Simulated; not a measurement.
# How long does r²SCAN take for ZrMnN2?

The system is a crystal of composition ZrMnN2. A run at the r²SCAN level (8 atoms, 8×8×8 k mesh) finished in 4.4 min, on 1 thread of an Intel Xeon Platinum 8488C (Sapphire Rapids).

Cell: 8 atoms, space group I4/mcm, edges of 4.896 Å, angles of 114.1°, 114.1° and 100.6°, 11.10 Å³ per atom. Single points with forces, stress, bands on a path, DOS, Bader charges and populations, run with an electronic-structure code. Settings: an 8×8×8 k mesh; spin-polarised. Each run used 1 thread of an Intel Xeon Platinum 8488C (Sapphire Rapids).
- PBE (plane waves to 420 eV with PAW; started from an earlier run; also fields on a grid): 2.6 min; no gap, pressure 0.0 GPa, largest force 0.000 eV/Å
- r²SCAN (plane waves to 500 eV with PAW): 4.4 min; no gap, pressure −0.1 GPa, largest force 0.207 eV/Å

No ratio is drawn from the two times, since the runs differ in settings.

The r²SCAN run was launched with `dft run input.yaml --threads 1 --pin off --max-ram 2560MiB --backend cpu --events-out ev --progress --plain --runs-dir out`.

Each time is the wall time of a single run on a host shared with other jobs, which makes it rough. The times of the program are those of a development build of December 2026. With spin, its times can include a search for a lower state. Some runs may not have reached the lowest state. The results hold for the settings shown, and need not be converged.
